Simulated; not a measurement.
# Timings for CFI2: LDA, CCSD(T) and more

CFI2 (SMILES F[C](I)I) has 4 atoms, and is taken here as neutral and with spin multiplicity 2. A run at the CCSD(T)/def2-TZVPP level (162 basis functions) took 1.7 min, on 4 threads of an Arm Neoverse V1. Every run below took under five minutes.

Neighbour distances: C–I 2.08 Å, C–F 1.32 Å. Single points, computed with an electronic-structure code. Settings: unrestricted; core potential. Each one ran with 4 threads of an Arm Neoverse V1.

| Method | Basis | Energy (hartree) | Correlation energy (hartree) | Dipole (D) | Wall time | Notes |
| --- | --- | --- | --- | --- | --- | --- |
| LDA | def2-TZVPP (162 functions) | −731.55002 | – | – | 1.8 s |  |
| BLYP-D4 | def2-TZVPP (162 functions) | −733.24029 | – | – | 2.1 s |  |
| B97M-V | def2-TZVPP (162 functions) | −733.28383 | – | – | 7.5 s |  |
| r²SCAN-D4 | def2-TZVPP (162 functions) | −733.52667 | – | 0.56 | 5.5 s | also forces |
| HSE06-D4 | def2-TZVPP (162 functions) | −733.23408 | – | – | 3.5 s |  |
| PBE0-D4 | def2-TZVPP (162 functions) | −733.24292 | – | – | 3.2 s |  |
| r²SCAN0-D4 | def2-TZVPP (162 functions) | −733.45314 | – | – | 7.0 s |  |
| PBE-QIDH | def2-TZVPP (162 functions) | −732.90832 | – | – | 5.5 s | 10 frozen orbitals |
| MP2 | def2-QZVPP (278 functions) | −732.37466 | −1.75179 | – | 12 s | 10 frozen orbitals |
| RPA@PBE | def2-TZVPP (162 functions) | −732.37980 | −1.82339 | – | 5.5 s | 10 frozen orbitals |
| CCSD(T) | def2-TZVPP (162 functions) | −731.97441 | −1.36037 | – | 1.7 min | 10 frozen orbitals |

No ratio to LDA/def2-TZVPP is drawn for the higher levels, because of different settings or searches for a lower state.

The CCSD(T)/def2-TZVPP run was launched with `dft run in.yaml --threads 4 --pin off --events-out ev --progress --plain --max-ram 10444MiB`.

Each time is the wall time of a single run on a shared host, where other jobs can slow it. The times of the program are those of a development build of December 2026. Unless noted, its times include a search for a lower state from other starts. Results belong to these settings; their convergence is not shown here.
